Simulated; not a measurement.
Mg32S32O at 2 levels of theory: results, times and hardware

The system is a supercell of composition Mg32S32O. A run at the HSE06 level (65 atoms, 1×1×1 shifted k mesh) finished in 49 s, on one NVIDIA H100 GPU and 4 threads of an AMD EPYC 7R13 (Zen 3). Every run below took under a minute.

Cell: 65 atoms, edges of 11.303 Å, angles of 90°, 22.22 Å³ per atom. Single points with forces, populations and analysis of states, run with an electronic-structure code. Settings: a 1×1×1 shifted k mesh; no spin polarisation; symmetry off. Each one ran with one NVIDIA H100 GPU and 4 threads of an AMD EPYC 7R13 (Zen 3).

Method  Basis        Gap (eV)  Largest force (eV/Å)  Wall time  Notes
r²SCAN  PAW, 500 eV  none      0.055                 14 s       also fields on a grid
HSE06   PAW, 420 eV  0.25      0.229                 49 s

No cost ratio is given, since the runs differ in settings.

The HSE06 run was launched with:
    dft run in.yaml --threads 4 --pin off --max-ram 42750MiB --runs-dir r --events-out ev --progress --plain --backend cuda --devices 0, --max-vram 37GiB

Times are wall-clock times, each measured once on a shared host, where other jobs can slow it. Other jobs may have used the GPU too. The times of the program are those of a development build of December 2026. Gaps lie between the cell's highest filled and lowest empty level on the k mesh. The 1×1×1 mesh is coarse, and a denser one would cost more. Results belong to these settings; their convergence is not shown here.
